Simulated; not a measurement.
How long does HSE06 take for Al11GeAs12?

The system is a supercell of composition Al11GeAs12 with a charge of +1 per cell. A run at the HSE06 level (24 atoms, 1×1×1 shifted k mesh) took 10 s, on one NVIDIA H100 GPU and 4 threads of an AMD EPYC 7R13 (Zen 3). Every run below took under a minute.

Cell: 24 atoms, edges of 8.024, 8.024 and 12.037 Å, angles of 60°, 22.83 Å³ per atom. Single point with forces, populations and analysis of states, computed with an electronic-structure code. Settings: plane waves to 420 eV with PAW; a 1×1×1 shifted k mesh; no spin polarisation; symmetry off. HSE06 took 10 s on one NVIDIA H100 GPU and 4 threads of an AMD EPYC 7R13 (Zen 3). Result: largest force 0.089 eV/Å.

At one k point in this cell, the results of HSE06 may be off.

Starting cell: 24 atoms, edges of 8.024, 8.024 and 12.037 Å, angles of 60°, 22.83 Å³ per atom. Its atoms' positions may differ from those above. Relaxation of the atoms, run with an electronic-structure code. Further output: populations. Settings: plane waves to 420 eV with PAW; a 1×1×1 shifted k mesh; no spin polarisation; symmetry off. PBEsol took 4.9 s on one NVIDIA H100 GPU and 4 threads of an AMD EPYC 7R13 (Zen 3). Result: gap 1.51 eV.

The HSE06 run was launched with:
    dft run in.yaml --threads 4 --pin off --max-ram 42750MiB --runs-dir r --events-out ev --progress --plain --backend cuda --devices 0, --max-vram 37GiB

Times are wall-clock times, each measured once on a shared host, where other jobs can slow it. Other jobs may have used the GPU too. The times of the program are those of a development build of December 2026. Gaps lie between the cell's highest filled and lowest empty level on the k mesh. The 1×1×1 mesh is coarse, and a denser one would cost more. The results hold for the settings shown, and need not be converged.
